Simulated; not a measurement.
# How long does r²SCAN take for Na33H32?

The system is a supercell of composition Na33H32. A run at the r²SCAN level (65 atoms, 1×1×1 shifted k mesh) needed 68 s, on 7 threads of an Arm Neoverse V2.

Starting cell: 65 atoms, edges of 9.586 Å, angles of 90°, 13.55 Å³ per atom. Relaxation of the atoms, run with an electronic-structure code. Further output: populations. Settings: plane waves to 420 eV with PAW; a 1×1×1 shifted k mesh; spin-polarised; symmetry off. PBEsol took 3.5 min on 7 threads of an Arm Neoverse V2. Result: gap 0.53 eV, net moment 1.00 μB.

Cell: 65 atoms, edges of 9.586 Å, angles of 90°, 13.55 Å³ per atom. Its atoms' positions may differ from those above. Single point with forces, populations and analysis of states, run with an electronic-structure code. Settings: plane waves to 500 eV with PAW; a 1×1×1 shifted k mesh; spin-polarised; symmetry off. r²SCAN took 68 s on 7 threads of an Arm Neoverse V2. Result: gap 1.36 eV, largest force 0.060 eV/Å, net moment 1.00 μB.

The r²SCAN run was launched with `dft run in.yaml --threads 7 --pin off --max-ram 13300MiB --runs-dir r --events-out ev --progress --plain`.

Each time is the wall time of a single run on a shared host, where other jobs can slow it. The times of the program are those of a development build of December 2026. With spin, its times can include a search for a lower state. Gaps lie between the cell's highest filled and lowest empty level on the k mesh. Results belong to these settings; their convergence is not shown here.
